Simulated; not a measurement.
# Si2N2H2: results and run times by method

Si2N2H2 (SMILES N#[Si][SiH]=N) has 6 atoms, and is taken here as neutral and with spin multiplicity 1. A run at the r²SCAN-D4/def2-SVP level (74 basis functions) needed 1.6 s, on 1 thread of an Intel Xeon at 2.7 GHz. Every run below took under ten seconds.

Neighbour distances: Si–Si 2.28 Å, Si–N 1.56 to 1.62 Å, Si–H 1.47 Å, N–H 1.01 Å. Single points, run with an electronic-structure code. Hardware for each run: 1 thread of an Intel Xeon at 2.7 GHz.
- r²SCAN-D4 (def2-SVP, 74 functions; no search from other starts): 1.6 s; energy −689.16201 hartree, HOMO–LUMO gap 2.70 eV
- HF (STO-3G, 30 functions): 0.37 s; energy −679.59785 hartree

No cost ratio is given, since the runs differ in settings.

The r²SCAN-D4/def2-SVP run was launched with `dft run input.yaml --threads 1 --pin off --max-ram 2610MiB --events-out events.jsonl --progress --plain --runs-dir runs`.

Each time is the wall time of a single run on a shared host, where other jobs can slow it. The times of the program are those of a development build of December 2026. Unless noted, its times include a search for a lower state from other starts. The results hold for the settings shown, and need not be converged.
